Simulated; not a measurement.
# The cost of calculations on ZrNH4OCl2F

ZrNH4OCl2F has 10 atoms, and is taken here as neutral and with spin multiplicity 1. A geometry optimisation at the B3LYP-D4/def2-SVP level (129 basis functions) took 1.8 min, on 4 threads of an Arm Neoverse V1. Every run below took under five minutes.

Neighbour distances at the start include: Zr–Cl 2.35 to 2.36 Å, Zr–F 1.90 Å, Zr–N 2.15 Å, O–H 0.97 to 0.99 Å. No bond of normal length joins ZrNH2Cl2F and H2O, which come within 2.26 Å. Geometry optimisation, run with an electronic-structure code. Settings: def2-SVP (129 functions); core potential. B3LYP-D4 took 1.8 min on 4 threads of an Arm Neoverse V1. Result: energy −1199.58667 hartree, dipole 5.51 D.

Neighbour distances at the start include: Zr–Cl 2.37 Å, Zr–F 1.90 Å, Zr–N 2.15 Å, O–H 0.95 to 0.97 Å. No bond of normal length joins ZrNH2Cl2F and H2O, which come within 2.26 Å. Geometry optimisation, computed with an electronic-structure code. Settings: def2-SVP (129 functions); core potential. HF took 61 s on 2 threads of an Arm Neoverse V2. Result: energy −1196.46149 hartree, dipole 6.10 D.

The B3LYP-D4 run was launched with `dft run input.yaml --threads 4 --pin off --max-ram 5120MiB --backend cpu --events-out ev --progress --plain --runs-dir out`.

Times are wall-clock times, each measured once on a host shared with other jobs, which makes it rough. The times of the program are those of a development build of December 2026. Unless noted, its times include a search for a lower state from other starts. Results belong to these settings; their convergence is not shown here.
